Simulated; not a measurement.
Fe5Co3 at 3 levels of theory: results, times and hardware

The system is a crystal of composition Fe5Co3. A run at the r²SCAN level (8 atoms, 10×10×10 k mesh) finished in 5.0 min, on 2 threads of an Arm Neoverse N1. Every run below took under ten minutes.

Cell: 8 atoms, space group Im-3m, edges of 4.799 Å, angles of 109.5°, 10.64 Å³ per atom. Single points with forces, stress and populations, computed with an electronic-structure code. Settings: a 10×10×10 k mesh; spin-polarised.

Method  Basis        Gap (eV)  Pressure (GPa)  Net moment (μB)  Wall time  Hardware                                         Notes
PBE     PAW, 420 eV  none      19.5            18.12            2.1 min    2 threads, Intel Xeon 6975P-C (Granite Rapids)   also analysis of states
PBEsol  PAW, 420 eV  none      8.7             18.08            45 s       2 threads, Intel Xeon Platinum 8375C (Ice Lake)
r²SCAN  PAW, 500 eV  none      16.5            18.82            5.0 min    2 threads, Arm Neoverse N1                       also Bader charges and fields on a grid

No ratio to PBE is drawn for r²SCAN, since the runs differ in hardware and settings.

The r²SCAN run was launched with:
    dft run input.yaml --threads 2 --pin off --max-ram 4096MiB --backend cpu --events-out ev --progress --plain --runs-dir out

Each time is the wall time of a single run on a host shared with other jobs, which makes it rough. The times of the program are those of a development build of December 2026. With spin, its times can include a search for a lower state. The results hold for the settings shown, and need not be converged.
